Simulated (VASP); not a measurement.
# How long does r²SCAN take for LiPbF3?

The system is a crystal of composition LiPbF3. A run at the r²SCAN level (5 atoms, 6×6×6 k mesh) finished in 4.6 min in VASP, with 1 MPI rank on an Intel Xeon. Every run below took under five minutes.

Cell: 5 atoms, space group P4mm, edges of 3.855, 3.855 and 4.648 Å, angles of 90°, 13.82 Å³ per atom. Single points with forces and stress, computed with VASP 6.6.1. Settings: a 6×6×6 k mesh; no spin polarisation. Hardware for each run: 1 MPI rank on an Intel Xeon.
- LDA (plane waves to 750 eV with PAW (F, Li_sv, Pb_d)): 65 s; gap 3.65 eV, pressure −7.4 GPa, largest force 0.452 eV/Å
- PBE (plane waves to 750 eV with PAW (F, Li_sv, Pb_d); also fields on a grid): 69 s; gap 3.87 eV, pressure −0.3 GPa, largest force 0.018 eV/Å
- r²SCAN (plane waves to 830 eV with PAW (F, Li_sv, Pb_d); also fields on a grid): 4.6 min; gap 4.36 eV, pressure −3.4 GPa, largest force 0.141 eV/Å

No ratio to PBE is drawn for r²SCAN, since the runs differ in settings. The time of r²SCAN includes a first step with PBE, which took 73 s.

Each step of the r²SCAN run was launched with `mpirun -np 1 vasp_std > vasp.out`.

Each time is the wall time of a single run on a shared host, where other jobs can slow it. Gaps are read on the k mesh, which can miss the band edges. Results belong to these settings; their convergence is not shown here.
